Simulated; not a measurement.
Timings for Ga2C62: PBEsol and HSE06

The system is a supercell of composition Ga2C62. A run at the HSE06 level (64 atoms, 1×1×1 shifted k mesh) finished in 9.2 s, on one NVIDIA H100 GPU and 4 threads of an AMD EPYC 7R13 (Zen 3).

Cell: 64 atoms, edges of 7.108 Å, angles of 90°, 5.61 Å³ per atom. Single point with forces, populations and analysis of states, computed with an electronic-structure code. Settings: plane waves to 420 eV with PAW; a 1×1×1 shifted k mesh; no spin polarisation; symmetry off. HSE06 took 9.2 s on one NVIDIA H100 GPU and 4 threads of an AMD EPYC 7R13 (Zen 3). Result: largest force 0.157 eV/Å.

At one k point in this cell, the results of HSE06 may be off.

Starting cell: 64 atoms, edges of 7.108 Å, angles of 90°, 5.61 Å³ per atom. Its atoms' positions may differ from those above. Relaxation of the atoms, run with an electronic-structure code. Further output: populations. Settings: plane waves to 420 eV with PAW; a 1×1×1 shifted k mesh; no spin polarisation; symmetry off. PBEsol took 7.0 s on one NVIDIA H100 GPU and 4 threads of an AMD EPYC 7R13 (Zen 3). Result: gap 1.92 eV.

The HSE06 run was launched with:
    dft run in.yaml --threads 4 --pin off --max-ram 42750MiB --runs-dir r --events-out ev --progress --plain --backend cuda --devices 0, --max-vram 37GiB

Each time is the wall time of a single run on a shared host, where other jobs can slow it. Other jobs may have used the GPU too. The program was a development build of December 2026, and later builds may differ in speed. Gaps lie between the cell's highest filled and lowest empty level on the k mesh. The 1×1×1 mesh is coarse, and a denser one would cost more. The results hold for the settings shown, and need not be converged.
